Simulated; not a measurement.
# Timings for AlGeH5O2: HF and r²SCAN

AlGeH5O2 has 9 atoms, and is taken here as neutral and with spin multiplicity 1. A run at the r²SCAN-D4/def2-SVP level (103 basis functions) finished in 1.6 s, on 2 threads of an Intel Xeon at 2.7 GHz.

Neighbour distances: Ge–O 1.71 to 1.93 Å, Al–O 1.88 Å, Al–H 1.58 to 1.59 Å, O–H 0.96 Å. Single points, run with an electronic-structure code. Each one ran with 2 threads of an Intel Xeon at 2.7 GHz.

| Method | Basis | Energy (hartree) | Wall time | Notes |
| --- | --- | --- | --- | --- |
| r²SCAN-D4 | def2-SVP (103 functions) | −2472.36772 | 1.6 s | no search from other starts |
| HF | STO-3G (42 functions) | −2441.37490 | 0.33 s |  |

No cost ratio is given, since the runs differ in settings.

The r²SCAN-D4/def2-SVP run was launched with `dft run input.yaml --threads 2 --pin off --max-ram 4350MiB --events-out events.jsonl --progress --plain --runs-dir runs`.

Each time is the wall time of a single run on a shared host, where other jobs can slow it. The times of the program are those of a development build of December 2026. Unless noted, its times include a search for a lower state from other starts. Results belong to these settings; their convergence is not shown here.
